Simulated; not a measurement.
# Timings for C4H8Se: r²SCAN, CCSD(T) and more

C4H8Se (SMILES C=C(C)C[SeH]) has 13 atoms, and is taken here as neutral and with spin multiplicity 1. A run at the CCSD(T)/def2-SVP level (128 basis functions) needed 25 s, on 2 threads of an Intel Xeon at 2.7 GHz.

Neighbour distances: C–Se 2.00 Å, C–C 1.34 to 1.51 Å, Se–H 1.48 Å, C–H 1.09 to 1.10 Å. Single points, run with an electronic-structure code. Each one ran with 2 threads of an Intel Xeon at 2.7 GHz.

| Method | Basis | Energy (hartree) | Correlation energy (hartree) | HOMO–LUMO gap (eV) | Dipole (D) | Wall time | Notes |
| --- | --- | --- | --- | --- | --- | --- | --- |
| PBE0 | def2-SVPD (185 functions) | −2557.89734 | – | 6.05 | 1.19 | 8.1 s | also forces |
| MP2 | def2-TZVPP (284 functions) | −2556.96220 | −0.95440 | – | – | 13 s | 13 frozen orbitals |
| CCSD(T) | def2-SVP (128 functions) | −2556.41545 | −0.87609 | – | – | 25 s | 13 frozen orbitals |

No ratio to PBE0/def2-SVPD is drawn for MP2/def2-TZVPP or CCSD(T)/def2-SVP, since the runs differ in settings.

Another geometry was used too. Neighbour distances: C–Se 2.00 Å, C–C 1.33 to 1.50 Å, Se–H 1.45 Å, C–H 1.08 to 1.09 Å. Single point, run with an electronic-structure code. Settings: def2-SVP (128 functions); no search from other starts. r²SCAN-D4 took 2.2 s on 2 threads of an Intel Xeon at 2.7 GHz. Result: energy −2558.25415 hartree.

The CCSD(T)/def2-SVP run was launched with `dft run input.yaml --threads 2 --pin off --max-ram 4350MiB --events-out events.jsonl --progress --plain --runs-dir runs`.

Each time is the wall time of a single run on a host shared with other jobs, which makes it rough. The times of the program are those of a development build of December 2026. Unless noted, its times include a search for a lower state from other starts. The results hold for the settings shown, and need not be converged.
